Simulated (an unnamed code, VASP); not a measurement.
# Timings for ZnO: PBE, HSE06 and more

The system is a crystal of composition ZnO. A run at the HSE06 level (8 atoms, 4×4×4 k mesh) finished in 76 s in the unnamed code, on 4 threads of an Arm Neoverse V1.

Cell: 8 atoms, space group P4_2/mnm, edges of 5.513, 5.513 and 3.249 Å, angles of 90°, 12.34 Å³ per atom. Single points with forces, stress and bands on a path, run with the unnamed code. Settings: no spin polarisation.
- PBE (plane waves to 420 eV with PAW; 6×6×8 mesh): 6.2 s on 4 threads of an Arm Neoverse V1; gap 0.81 eV, pressure 5.7 GPa, largest force 0.045 eV/Å
- r²SCAN (plane waves to 500 eV with PAW; 6×6×8 mesh; also fields on a grid): 15 s on 4 threads of an Arm Neoverse V1; gap 1.21 eV, pressure 0.0 GPa, largest force 0.001 eV/Å
- HSE06 (plane waves to 420 eV with PAW; 4×4×4 mesh): 76 s on 4 threads of an Arm Neoverse V1; gap 2.54 eV, pressure 1.6 GPa, largest force 0.031 eV/Å
- PBE0 (plane waves to 420 eV with PAW; 4×4×4 mesh): 46 s on 4 threads of an Intel Xeon 6975P-C (Granite Rapids); gap 3.23 eV, pressure 1.4 GPa, largest force 0.029 eV/Å

No ratio to PBE is drawn for r²SCAN, HSE06 or PBE0, since the runs differ in hardware or settings.

Starting cell: 8 atoms, space group P4_2/mnm, edges of 5.609, 5.609 and 3.279 Å, angles of 90°, 12.89 Å³ per atom. Relaxations of cell and atoms, computed with VASP 6.6.1. Settings: plane waves to 600 eV with PAW (O, Zn); a 4×4×8 k mesh; no spin polarisation.
- PBEsol: relaxed volume 12.39 Å³/atom, gap 0.69 eV
- r²SCAN: relaxed volume 12.40 Å³/atom, gap 1.21 eV

From PBEsol to r²SCAN the gap goes from 0.69 to 1.21 eV.

The HSE06 run was launched with `dft run input.yaml --threads 4 --pin off --max-ram 5529MiB --backend cpu --events-out ev --progress --plain --runs-dir out`.

Times are wall-clock times, each measured once on a shared host, where other jobs can slow it. The times of the unnamed code are those of a development build of December 2026. Gaps are read on the k mesh, which can miss the band edges. Results belong to these settings; their convergence is not shown here.
